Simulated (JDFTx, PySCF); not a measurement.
# What G₀W₀@PBE0 cost for BN2H5

The system is BN2H5 in a periodic box. A run at the G₀W₀@PBE0 level (8 atoms, 1×1×1 k mesh) took 20 s in PySCF, on 2 threads of an Intel Xeon at 2.7 GHz, building on an earlier run.

Cell: 8 atoms, edges of 13.000, 13.000 and 12.000 Å, angles of 90°. Single points, computed with PySCF 2.14.0. Settings: Gaussian basis cc-pvdz (all-electron); a 1×1×1 k mesh; no spin polarisation; integrals read from an earlier run. Hardware for each run: 2 threads of an Intel Xeon at 2.7 GHz.

| Method | Gap (eV) | Correlation energy (eV/atom) | Wall time | Notes |
| --- | --- | --- | --- | --- |
| RPA@PBE | – | −2.368 | 24 s | 3 frozen bands; time includes a second solve with a finite-size correction |
| G₀W₀@PBE0 | 12.50 | – | 20 s | 3 frozen bands |

No cost ratio is given, because of a start from an earlier run. The 12.50 eV of G₀W₀@PBE0 is a quasiparticle gap; its starting point has 8.65 eV.

The cell is the same as above. Single point with forces, computed with JDFTx 1.7.0 (patched build). Settings: plane waves to 1143 eV with PseudoDojo-SR-PBE-0.5-standard with smoothed tails; a 1×1×1 k mesh; no spin polarisation. PBE result: gap 4.88 eV, largest force 0.264 eV/Å.

The G₀W₀@PBE0 run was launched with `OMP_NUM_THREADS=2 python -u run.py > log`.

Each time is the wall time of a single run on a shared host, where other jobs can slow it. Gaps lie between the cell's highest filled and lowest empty level on the k mesh. The results hold for the settings shown, and need not be converged.
